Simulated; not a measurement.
# CH4NOS at 2 levels of theory: results, times and hardware

CH4NOS (SMILES NC([O-])S) has 8 atoms, and is taken here with a charge of −1 and with spin multiplicity 1. A run at the r²SCAN-D4/def2-SVPD level (122 basis functions) took 2.1 s, on 2 threads of an Arm Neoverse V1.

Neighbour distances include: C–S 2.12 Å, C–O 1.24 Å, C–N 1.47 Å, S–H 1.32 Å. Single points, computed with an electronic-structure code. Each run used 2 threads of an Arm Neoverse V1.

| Method | Basis | Energy (hartree) | Wall time | Notes |
| --- | --- | --- | --- | --- |
| r²SCAN-D4 | def2-SVPD (122 functions) | −568.35598 | 2.1 s | no search from other starts |
| HF | STO-3G (28 functions) | −560.24162 | 0.10 s |  |

No ratio is drawn from the two times, since the runs differ in settings.

The r²SCAN-D4/def2-SVPD run was launched with `dft run input.yaml --threads 2 --pin off --max-ram 4350MiB --events-out events.jsonl --progress --plain --runs-dir runs`.

Times are wall-clock times, each measured once on a host shared with other jobs, which makes it rough. The times of the program are those of a development build of December 2026. Unless noted, its times include a search for a lower state from other starts. Results belong to these settings; their convergence is not shown here.
